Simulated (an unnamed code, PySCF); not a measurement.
# What CCSD(T) cost for C4H4F2OS

C4H4F2OS (SMILES O=C1CSCC1(F)F) has 12 atoms, and is taken here as neutral and with spin multiplicity 1. A run at the CCSD(T)/def2-SVP level (136 basis functions) took 36 s in the unnamed code, on 4 threads of an Arm Neoverse V1.

Neighbour distances include: C–S 1.82 to 1.83 Å, C–F 1.35 to 1.36 Å, C–O 1.19 Å, C–C 1.50 to 1.55 Å. NMR calculations, run with PySCF 2.14.0 (with in-house routines). Settings: pcSseg-1 (163 functions); density fitting. Hardware for each run: 1 thread of an Arm Neoverse V2.

| Method | Mean C shielding (ppm) | Mean H shielding (ppm) | HOMO–LUMO gap (eV) | Notes |
| --- | --- | --- | --- | --- |
| LDA | 78.8 | 27.72 | 2.73 |  |
| BLYP | 76.1 | 28.36 | 2.92 |  |
| PBE0 | 88.0 | 28.30 | 5.35 | also field gradients |

No ratio to LDA is drawn for PBE0, since the runs differ in settings.

Another geometry was used too. Neighbour distances include: C–S 1.82 to 1.83 Å, C–F 1.34 to 1.36 Å, C–O 1.19 Å, C–C 1.51 to 1.54 Å. Single points, run with the unnamed code. Each run used 4 threads of an Arm Neoverse V1.

| Method | Basis | Energy (hartree) | Correlation energy (hartree) | Wall time | Notes |
| --- | --- | --- | --- | --- | --- |
| MP2 | def2-TZVPP (315 functions) | −826.78162 | −1.53258 | 9.9 s | 12 frozen orbitals |
| CCSD(T) | def2-SVP (136 functions) | −825.87738 | −1.28464 | 36 s | 12 frozen orbitals |

No ratio is drawn from the two times, since the runs differ in settings.

Another geometry was used too. Neighbour distances include: C–S 1.82 Å, C–F 1.35 to 1.36 Å, C–O 1.19 Å, C–C 1.50 to 1.56 Å. Single point, run with the unnamed code. Settings: def2-SVP (136 functions); no search from other starts. r²SCAN-D4 took 2.2 s on 4 threads of an Arm Neoverse V1. Result: energy −827.23541 hartree.

The CCSD(T)/def2-SVP run was launched with `dft run input.yaml --threads 4 --pin off --max-ram 7830MiB --events-out events.jsonl --progress --plain --runs-dir runs`.

Each time is the wall time of a single run on a shared host, where other jobs can slow it. The unnamed code was a development build of December 2026, and later builds may differ in speed. Unless noted, its times include a search for a lower state from other starts. Results belong to these settings; their convergence is not shown here.
